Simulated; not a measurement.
# CH6AsB: results and run times by method

CH6AsB has 9 atoms, and is taken here with a charge of +1 and with spin multiplicity 2. A run at the r²SCAN-D4/def2-SVP level (90 basis functions) needed 2.3 s, on 2 threads of an Intel Xeon Platinum 8259CL (Cascade Lake). Every run below took under ten seconds.

Neighbour distances include: C–As 2.09 Å, B–As 2.07 Å, B–C 1.77 Å, As–H 1.50 Å. Single points, run with an electronic-structure code. Settings: unrestricted. Each one ran with 2 threads of an Intel Xeon Platinum 8259CL (Cascade Lake).

| Method | Basis | Energy (hartree) | Wall time | Notes |
| --- | --- | --- | --- | --- |
| r²SCAN-D4 | def2-SVP (90 functions) | −2301.69654 | 2.3 s | no search from other starts |
| HF | STO-3G (34 functions) | −2274.25790 | 0.30 s |  |

No ratio is drawn from the two times, since the runs differ in settings.

The r²SCAN-D4/def2-SVP run was launched with `dft run input.yaml --threads 2 --pin off --max-ram 4350MiB --events-out events.jsonl --progress --plain --runs-dir runs`.

Times are wall-clock times, each measured once on a host shared with other jobs, which makes it rough. The times of the program are those of a development build of December 2026. Unless noted, its times include a search for a lower state from other starts. The results hold for the settings shown, and need not be converged.
